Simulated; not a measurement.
# Pb3Se3 at 3 levels of theory: results, times and hardware

Pb3Se3 has 6 atoms, and is taken here as neutral and with spin multiplicity 1. A run at the PBE0-D4/def2-TZVP level (294 basis functions) took 19 s, on 4 threads of an Arm Neoverse V2, building on an earlier run. Every run below took under a minute.

Neighbour distances: Pb–Se 2.61 to 2.94 Å. Single points, run with an electronic-structure code. Settings: def2-TZVP (294 functions); no search from other starts; core potential; started from an earlier run. Each run used 4 threads of an Arm Neoverse V2.
- PBE-D4 (also forces): 8.5 s; energy −7782.62751 hartree, HOMO–LUMO gap 2.05 eV, dipole 3.20 D
- r²SCAN-D4: 16 s; energy −7783.82886 hartree, HOMO–LUMO gap 2.30 eV
- PBE0-D4: 19 s; energy −7782.74603 hartree, HOMO–LUMO gap 3.41 eV

No ratio to PBE-D4 is drawn for r²SCAN-D4 or PBE0-D4, since the runs differ in settings.

The PBE0-D4 run was launched with `dft run in.yaml --threads 4 --pin off --events-out ev --progress --plain --max-ram 6963MiB`.

Each time is the wall time of a single run on a shared host, where other jobs can slow it. The times of the program are those of a development build of December 2026. Results belong to these settings; their convergence is not shown here.
